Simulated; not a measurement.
# The cost of calculations on CH3AlBrFTe

CH3AlBrFTe has 8 atoms, and is taken here as neutral and with spin multiplicity 1. A run at the r²SCAN-D4/def2-SVP level (119 basis functions) finished in 2.6 s, on 2 threads of an Arm Neoverse V1. Every run below took under ten seconds.

Neighbour distances include: Al–Te 2.58 Å, C–Te 2.19 Å, Al–Br 2.57 Å, C–Br 1.97 Å. Single points, computed with an electronic-structure code. Each run used 2 threads of an Arm Neoverse V1.

| Method | Basis | Energy (hartree) | Wall time | Notes |
| --- | --- | --- | --- | --- |
| r²SCAN-D4 | def2-SVP (119 functions) | −3223.95826 | 2.6 s | no search from other starts; core potential |
| HF | STO-3G (67 functions) | −9468.10507 | 0.79 s |  |

No cost ratio is given, since the runs differ in settings.

The r²SCAN-D4/def2-SVP run was launched with `dft run input.yaml --threads 2 --pin off --max-ram 4350MiB --events-out events.jsonl --progress --plain --runs-dir runs`.

Times are wall-clock times, each measured once on a host shared with other jobs, which makes it rough. The program was a development build of December 2026, and later builds may differ in speed. Unless noted, its times include a search for a lower state from other starts. Results belong to these settings; their convergence is not shown here.
